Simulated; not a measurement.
# NiF3 at 6 levels of theory: results, times and hardware

NiF3 (SMILES [F][Ni]([F])[F]) has 4 atoms, and is taken here as neutral and with spin multiplicity 2. A geometry optimisation at the B3LYP/x2c-TZVPPall level (157 basis functions) finished in 3.5 min, on 4 threads of an Arm Neoverse V1. Every run below took under ten minutes.

Neighbour distances at the start: Ni–F 1.74 Å. Geometry optimisations, computed with an electronic-structure code. Settings: x2c-TZVPPall (157 functions); unrestricted. Each run used 4 threads of an Arm Neoverse V1.

| Method | Energy (hartree) | Dipole (D) | Wall time |
| --- | --- | --- | --- |
| PBE | −1820.06871 | 1.12 | 2.3 min |
| r²SCAN | −1820.42557 | 1.49 | 5.8 min |
| HF | −1817.81729 | 0.54 | 2.8 min |
| B3LYP | −1820.58800 | 1.82 | 3.5 min |
| BHLYP | −1820.34049 | 1.92 | 5.0 min |
| PBE0 | −1820.00908 | 1.66 | 3.6 min |

No ratio to PBE is drawn for the higher levels, because of possibly different numbers of steps. ⟨S²⟩ of the unrestricted determinant reaches 1.76, against 0.75 for a pure spin state.

The B3LYP run was launched with `dft run input.yaml --threads 4 --pin off --max-ram 8192MiB --backend cpu --events-out ev --progress --plain --runs-dir out`.

Each time is the wall time of a single run on a host shared with other jobs, which makes it rough. The times of the program are those of a development build of December 2026. Unless noted, its times include a search for a lower state from other starts. Results belong to these settings; their convergence is not shown here.
